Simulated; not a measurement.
# How long does r²SCAN take for CsGa3?

The system is a crystal of composition CsGa3. A run at the r²SCAN level (8 atoms, 6×6×8 k mesh) finished in 83 s, on 1 thread of an Arm Neoverse V1. Every run below took under five minutes.

Cell: 8 atoms, space group P6_3/mmc, edges of 8.265, 8.265 and 4.577 Å, angles of 90°, 90° and 120°, 33.85 Å³ per atom. Single points with forces and stress, computed with an electronic-structure code. Settings: a 6×6×8 k mesh; no spin polarisation. Each one ran with 1 thread of an Arm Neoverse V1.
- PBE (plane waves to 420 eV with PAW; also bands on a path, DOS, Bader charges and populations): 3.3 min; no gap, pressure 0.0 GPa, largest force 0.002 eV/Å
- r²SCAN (plane waves to 500 eV with PAW): 83 s; no gap, pressure −1.1 GPa, largest force 0.269 eV/Å

No cost ratio is given, since the runs differ in settings.

The r²SCAN run was launched with `dft run input.yaml --threads 1 --pin off --max-ram 2560MiB --backend cpu --events-out ev --progress --plain --runs-dir out`.

Each time is the wall time of a single run on a host shared with other jobs, which makes it rough. The times of the program are those of a development build of December 2026. Results belong to these settings; their convergence is not shown here.
